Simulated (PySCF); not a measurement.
# What ωB97X and PBE0 cost for C6H18GaNO3

C6H18GaNO3 (SMILES C[O][Ga-]([O]C)([O]C)[N+](C)(C)C) has 29 atoms, and is taken here as neutral and with spin multiplicity 1. A run at the PBE0-D3(BJ)/6-31G* level (208 basis functions) took 15 s in PySCF, on 1 thread of an AMD EPYC 9R45 (Zen 5). Every run below took under a minute.

Neighbour distances include: Ga–O 1.81 Å, Ga–N 2.05 Å, C–O 1.39 Å, C–N 1.47 Å. Single points, run with PySCF 2.14.0 (with in-house routines). Settings: density fitting. Each one ran with 1 thread of an AMD EPYC 9R45 (Zen 5).

| Method | Basis | Energy (hartree) | HOMO–LUMO gap (eV) | Dipole (D) | Wall time |
| --- | --- | --- | --- | --- | --- |
| PBE0-D3(BJ) | 6-31G* (208 functions) | −2443.69066 | 7.65 | 3.31 | 15 s |
| ωB97X-D3(BJ) | ma-def2-SVP (306 functions) | −2444.38354 | 10.53 | 3.14 | 30 s |

No cost ratio is given, since the runs differ in settings.

Times are wall-clock times, each measured once on a shared host, where other jobs can slow it. Results belong to these settings; their convergence is not shown here.
